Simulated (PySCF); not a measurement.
# C4H9BO2S: results and run times by method

C4H9BO2S (SMILES COB(OC)C(C)=S) has 17 atoms, and is taken here as neutral and with spin multiplicity 1. An NMR calculation at the PBE0/pcSseg-1 level (188 basis functions) finished in 30 s in PySCF, on 1 thread of an Arm Neoverse V1.

Neighbour distances include: C–S 1.63 Å, C–O 1.41 Å, B–O 1.35 Å, C–C 1.49 Å. NMR calculations with field gradients and a triplet excitation, computed with PySCF 2.14.0 (with in-house routines). Settings: density fitting. Each run used 1 thread of an Arm Neoverse V1.
- B97-D (def2-SVP, 161 functions; continuum solvent, water): 20 s; mean C shielding 82.2 ppm, mean H shielding 28.09 ppm, HOMO–LUMO gap 1.91 eV
- PBE0 (pcSseg-1, 188 functions): 30 s; mean C shielding 67.4 ppm, mean H shielding 27.87 ppm, HOMO–LUMO gap 3.87 eV

No cost ratio is given, since the runs differ in settings.

Each time is the wall time of a single run on a shared host, where other jobs can slow it. The results hold for the settings shown, and need not be converged.
